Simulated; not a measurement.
# The cost of calculations on C2H9AlB2

C2H9AlB2 (SMILES B[CH](B)[AlH][CH3]) has 14 atoms, and is taken here as neutral and with spin multiplicity 1. A run at the CCSD(T)/def2-SVP level (119 basis functions) needed 11 s, on 2 threads of an Intel Xeon Platinum 8488C (Sapphire Rapids). Every run below took under a minute.

Neighbour distances include: Al–C 1.94 to 2.00 Å, B–C 1.53 Å, Al–H 1.59 Å, C–H 1.10 to 1.11 Å. Single points, run with an electronic-structure code. Hardware for each run: 2 threads of an Intel Xeon Platinum 8488C (Sapphire Rapids).

| Method | Basis | Energy (hartree) | Correlation energy (hartree) | Wall time | Notes |
| --- | --- | --- | --- | --- | --- |
| MP2 | def2-TZVPP (292 functions) | −372.94347 | −0.64491 | 10 s | 9 frozen orbitals |
| CCSD(T) | def2-SVP (119 functions) | −372.68817 | −0.61506 | 11 s | 9 frozen orbitals |

No cost ratio is given, since the runs differ in settings.

Another geometry was used too. Neighbour distances include: Al–C 1.99 to 2.03 Å, B–C 1.54 Å, Al–H 1.54 Å, C–H 1.10 Å. Single point, computed with an electronic-structure code. Settings: def2-SVP (119 functions); no search from other starts. r²SCAN-D4 took 1.8 s on 2 threads of an Intel Xeon Platinum 8488C (Sapphire Rapids). Result: energy −373.43752 hartree, HOMO–LUMO gap 4.35 eV.

The CCSD(T)/def2-SVP run was launched with `dft run input.yaml --threads 2 --pin off --max-ram 5220MiB --events-out events.jsonl --progress --plain --runs-dir runs`.

Each time is the wall time of a single run on a host shared with other jobs, which makes it rough. The program was a development build of December 2026, and later builds may differ in speed. Unless noted, its times include a search for a lower state from other starts. The results hold for the settings shown, and need not be converged.
